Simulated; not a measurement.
# Timings for Ge3H8: PBE, PBE0 and more

Ge3H8 has 11 atoms, and is taken here as neutral and with spin multiplicity 3, which need not be its ground state. A run at the PBE0-D4/def2-TZVP level (192 basis functions) took 13 s, on 4 threads of an Arm Neoverse V1. Every run below took under a minute.

Neighbour distances: Ge–Ge 2.42 Å, Ge–H 1.54 Å. Single points, run with an electronic-structure code. Settings: def2-TZVP (192 functions); unrestricted; no search from other starts. Each one ran with 4 threads of an Arm Neoverse V1.
- PBE-D4 (started from an earlier run): 6.0 s; energy −6234.65365 hartree
- r²SCAN-D4 (started from an earlier run): 14 s; energy −6235.57716 hartree
- PBE0-D4: 13 s; energy −6234.81746 hartree

No ratio to PBE-D4 is drawn for r²SCAN-D4 or PBE0-D4, because of different settings or a start from an earlier run.

The PBE0-D4 run was launched with `dft run in.yaml --threads 4 --pin off --events-out ev --progress --plain --max-ram 3916MiB`.

Each time is the wall time of a single run on a shared host, where other jobs can slow it. The program was a development build of December 2026, and later builds may differ in speed. Results belong to these settings; their convergence is not shown here.
